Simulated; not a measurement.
# Timings for As2S: PBE, CCSD(T) and more

As2S has 3 atoms, and is taken here with a charge of +1 and with spin multiplicity 2. A run at the CCSD(T)/def2-TZVPP level (138 basis functions) took 38 s, on 4 threads of an Arm Neoverse N1, building on an earlier run.

Neighbour distances: As–As 2.20 Å, As–S 2.28 to 2.29 Å. Single points, run with an electronic-structure code. Settings: unrestricted; no search from other starts; started from an earlier run. Hardware for each run: 4 threads of an Arm Neoverse N1.

| Method | Basis | Energy (hartree) | Correlation energy (hartree) | Wall time | Notes |
| --- | --- | --- | --- | --- | --- |
| PBE-D4 | def2-TZVP (133 functions) | −4868.86819 | – | 2.6 s |  |
| r²SCAN-D4 | def2-TZVP (133 functions) | −4869.64562 | – | 7.5 s |  |
| PBE0-D4 | def2-TZVP (133 functions) | −4869.01209 | – | 4.8 s |  |
| CCSD(T) | def2-TZVPP (138 functions) | −4866.38401 | −0.69069 | 38 s | 23 frozen orbitals |

No ratio to PBE-D4/def2-TZVP is drawn for r²SCAN-D4/def2-TZVP, PBE0-D4/def2-TZVP or CCSD(T)/def2-TZVPP, because of different settings or a start from an earlier run. ⟨S²⟩ of the unrestricted determinant reaches 1.02, against 0.75 for a pure spin state.

The CCSD(T)/def2-TZVPP run was launched with `dft run in.yaml --threads 4 --pin off --events-out ev --progress --plain --max-ram 3916MiB`.

Times are wall-clock times, each measured once on a shared host, where other jobs can slow it. The times of the program are those of a development build of December 2026. Results belong to these settings; their convergence is not shown here.
